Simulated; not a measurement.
# Timings for C2H8InS: HF and r²SCAN

C2H8InS has 12 atoms, and is taken here with a charge of +1 and with spin multiplicity 1. A run at the r²SCAN-D4/def2-SVP level (112 basis functions) took 2.3 s, on 2 threads of an Intel Xeon Platinum 8259CL (Cascade Lake). Every run below took under ten seconds.

Neighbour distances: C–S 1.82 to 1.85 Å, In–H 1.93 Å, S–H 1.36 Å, C–H 1.08 to 1.09 Å. No bond of normal length joins C2H7S and InH, which come within 3.19 Å. Single points, run with an electronic-structure code. Each one ran with 2 threads of an Intel Xeon Platinum 8259CL (Cascade Lake).

| Method | Basis | Energy (hartree) | HOMO–LUMO gap (eV) | Wall time | Notes |
| --- | --- | --- | --- | --- | --- |
| r²SCAN-D4 | def2-SVP (112 functions) | −668.84323 | 2.80 | 2.3 s | no search from other starts; core potential |
| HF | STO-3G (54 functions) | −6155.23910 | – | 0.71 s |  |

No ratio is drawn from the two times, since the runs differ in settings.

The r²SCAN-D4/def2-SVP run was launched with `dft run input.yaml --threads 2 --pin off --max-ram 4350MiB --events-out events.jsonl --progress --plain --runs-dir runs`.

Each time is the wall time of a single run on a host shared with other jobs, which makes it rough. The times of the program are those of a development build of December 2026. Unless noted, its times include a search for a lower state from other starts. Results belong to these settings; their convergence is not shown here.
